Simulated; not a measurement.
# Timings for GaGeH4: PBE, CCSD(T) and more

GaGeH4 has 6 atoms, and is taken here with a charge of +1 and with spin multiplicity 1. A run at the CCSD(T)/def2-TZVPP level (152 basis functions) finished in 27 s, on 2 threads of an Arm Neoverse V1. Every run below took under a minute.

Neighbour distances: Ga–Ge 2.43 Å, Ge–H 1.75 Å, Ga–H 1.53 to 1.79 Å. Single points, computed with an electronic-structure code. Settings: def2-TZVPP (152 functions). Each run used 2 threads of an Arm Neoverse V1.

| Method | Energy (hartree) | Correlation energy (hartree) | HOMO–LUMO gap (eV) | Wall time | Notes |
| --- | --- | --- | --- | --- | --- |
| PBE-D4 | −4003.35361 | – | – | 1.7 s |  |
| r²SCAN-D4 | −4003.93850 | – | – | 3.6 s |  |
| B3LYP-D4 | −4004.06776 | – | – | 2.4 s |  |
| PBE0-D4 | −4003.44478 | – | 7.26 | 2.2 s |  |
| ωB97M-V | −4003.72426 | – | – | 8.5 s |  |
| CCSD(T) | −4001.16550 | −0.51249 | – | 27 s | 18 frozen orbitals |

At the same numerical settings on the same kind of machine, r²SCAN-D4 took about 2.1 times as long as PBE-D4, ωB97M-V about 5.0 times and CCSD(T) about 16 times.

The CCSD(T) run was launched with `dft run in.yaml --threads 2 --pin off --events-out ev --progress --plain --max-ram 4352MiB`.

Each time is the wall time of a single run on a host shared with other jobs, which makes it rough. The program was a development build of December 2026, and later builds may differ in speed. Unless noted, its times include a search for a lower state from other starts. The results hold for the settings shown, and need not be converged.
